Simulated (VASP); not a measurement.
# Li2: results and run times by method

The system is a slab of composition Li2. A run at the r²SCAN level (2 atoms, 6×6×1 k mesh) finished in 1.9 min in VASP, with 1 MPI rank on an AMD EPYC (Zen 5). Every run below took under five minutes.

Starting cell: 2 atoms, edges of 3.055, 3.055 and 22.501 Å, angles of 90°, 90° and 120°. Relaxation of the atoms, computed with VASP 6.6.1. Settings: plane waves to 520 eV with PAW (Li_sv); a 15×15×1 k mesh; no spin polarisation. PBE took 1.8 min with 1 MPI rank on an Intel Xeon Platinum 8259CL (Cascade Lake). Result: no gap.

Another structure of this composition: 2 atoms, edges of 3.114, 3.114 and 14.543 Å, angles of 90°, 90° and 60°. Single point with forces, stress and fields on a grid, run with VASP 6.6.1. Settings: plane waves to 720 eV with PAW (Li_sv); a 6×6×1 k mesh; no spin polarisation. r²SCAN took 1.9 min with 1 MPI rank on an AMD EPYC (Zen 5). Result: no gap, largest force 0.299 eV/Å.

The time of r²SCAN includes a first step with PBE, which took 20 s.

Each step of the r²SCAN run was launched with `mpirun -np 1 vasp_std > vasp.out`.

Times are wall-clock times, each measured once on a host shared with other jobs, which makes it rough. Results belong to these settings; their convergence is not shown here.
